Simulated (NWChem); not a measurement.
# How long does B3LYP take for GaN2H4?

GaN2H4 (SMILES [NH2][Ga][NH2]) has 7 atoms, and is taken here as neutral and with spin multiplicity 2. A run at the B3LYP/6-31G* level (73 basis functions) needed 55 s in NWChem, on 1 thread of an Intel Xeon 6975P-C (Granite Rapids). Every run below took under a minute.

Neighbour distances: Ga–N 1.93 Å, N–H 1.02 Å. Single points with forces, run with NWChem 7.3.0. Settings: unrestricted. Each one ran with 1 thread of an Intel Xeon 6975P-C (Granite Rapids).

| Method | Basis | Energy (hartree) | Dipole (D) | Wall time | Notes |
| --- | --- | --- | --- | --- | --- |
| HF | 3-21G (48 functions) | −2024.46295 | 1.30 | 5.7 s |  |
| B3LYP | 6-31G* (73 functions) | −2036.52750 | 0.04 | 55 s | Cartesian functions |

No cost ratio is given, since the runs differ in settings.

The B3LYP/6-31G* run was launched with `python run.py`.

Times are wall-clock times, each measured once on a shared host, where other jobs can slow it. Results belong to these settings; their convergence is not shown here.
